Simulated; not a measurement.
# How long does PBE0 take for Na8Cl8?

Na8Cl8 has 16 atoms, and is taken here as neutral and with spin multiplicity 3, which need not be its ground state. A run at the PBE0-D4/def2-SVP level (264 basis functions) needed 64 s, on 6 threads of an Intel Xeon 6975P-C (Granite Rapids). Every run below took under five minutes.

Neighbour distances: Na–Cl 2.61 to 2.70 Å, Na–Na 3.44 to 4.08 Å. Single points, run with an electronic-structure code. Settings: def2-SVP (264 functions); unrestricted; no search from other starts. Hardware for each run: 6 threads of an Intel Xeon 6975P-C (Granite Rapids).

| Method | Energy (hartree) | Wall time | Notes |
| --- | --- | --- | --- |
| PBE-D4 | −4976.77434 | 32 s | started from an earlier run |
| PBE0-D4 | −4977.18428 | 64 s |  |

No ratio is drawn from the two times, since the runs differ in settings.

The PBE0-D4 run was launched with `dft run in.yaml --threads 6 --pin off --events-out ev --progress --plain --max-ram 7833MiB`.

Times are wall-clock times, each measured once on a host shared with other jobs, which makes it rough. The program was a development build of December 2026, and later builds may differ in speed. The results hold for the settings shown, and need not be converged.
